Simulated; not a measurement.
# What PBE and r²SCAN cost for YSeF

The system is a crystal of composition YSeF. A run at the r²SCAN level (12 atoms, 4×8×4 k mesh) finished in 93 s, on 1 thread of an Arm Neoverse V2.

Cell: 12 atoms, space group Pnma, edges of 6.707, 3.826 and 8.925 Å, angles of 90°, 19.09 Å³ per atom. Single points, computed with an electronic-structure code. Settings: a 4×8×4 k mesh; no spin polarisation. Each one ran with 1 thread of an Arm Neoverse V2.

| Method | Basis | Gap (eV) | Pressure (GPa) | Largest force (eV/Å) | Wall time | Notes |
| --- | --- | --- | --- | --- | --- | --- |
| PBE | PAW, 420 eV | 2.36 | – | – | 54 s | started from an earlier run; also analysis of states |
| r²SCAN | PAW, 500 eV | 2.81 | −1.5 | 0.122 | 93 s | also forces and stress |

No ratio is drawn from the two times, since the runs differ in settings.

Starting cell: 12 atoms, space group Cmcm, edges of 11.393, 4.056 and 5.558 Å, angles of 90°, 21.40 Å³ per atom. Relaxation of cell and atoms, computed with an electronic-structure code. Further output: fields on a grid. Settings: plane waves to 500 eV with PAW; a 2×6×4 k mesh; no spin polarisation. r²SCAN+rVV10 took 2.4 min on 4 threads of an Arm Neoverse V1. Result: relaxed volume 21.53 Å³/atom, gap 2.77 eV.

The r²SCAN run was launched with `dft run input.yaml --threads 1 --pin off --max-ram 2560MiB --backend cpu --events-out ev --progress --plain --runs-dir out`.

Times are wall-clock times, each measured once on a shared host, where other jobs can slow it. The program was a development build of December 2026, and later builds may differ in speed. Gaps are read on the k mesh, which can miss the band edges. The results hold for the settings shown, and need not be converged.
